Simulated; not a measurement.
# CH4SiTe at 6 levels of theory: results, times and hardware

CH4SiTe (SMILES [SiH2]=C[TeH]) has 7 atoms, and is taken here as neutral and with spin multiplicity 1. A run at the CCSD(T)/def2-TZVPP level (179 basis functions) needed 20 s, on 2 threads of an Intel Xeon 6975P-C (Granite Rapids). Every run below took under a minute.

Neighbour distances include: C–Te 2.09 Å, Si–C 1.70 Å, Te–H 1.67 Å, Si–H 1.48 Å. Single points, run with an electronic-structure code. Settings: def2-TZVPP (179 functions); core potential. Each one ran with 2 threads of an Intel Xeon 6975P-C (Granite Rapids).
- PBE-D4: 1.1 s; energy −597.77454 hartree
- r²SCAN-D4: 1.9 s; energy −598.03424 hartree
- B3LYP-D4: 1.4 s; energy −598.10710 hartree
- PBE0-D4: 1.6 s; energy −597.82249 hartree, HOMO–LUMO gap 4.27 eV
- ωB97M-V: 4.1 s; energy −597.90336 hartree
- CCSD(T) (10 frozen orbitals): 20 s; energy −596.86647 hartree, correlation energy −0.78766 hartree

With matching settings and hardware, r²SCAN-D4 took about 1.7 times as long as PBE-D4, ωB97M-V about 3.7 times and CCSD(T) about 18 times.

The CCSD(T) run was launched with `dft run in.yaml --threads 2 --pin off --events-out ev --progress --plain --max-ram 4352MiB`.

Each time is the wall time of a single run on a shared host, where other jobs can slow it. The program was a development build of December 2026, and later builds may differ in speed. Unless noted, its times include a search for a lower state from other starts. The results hold for the settings shown, and need not be converged.
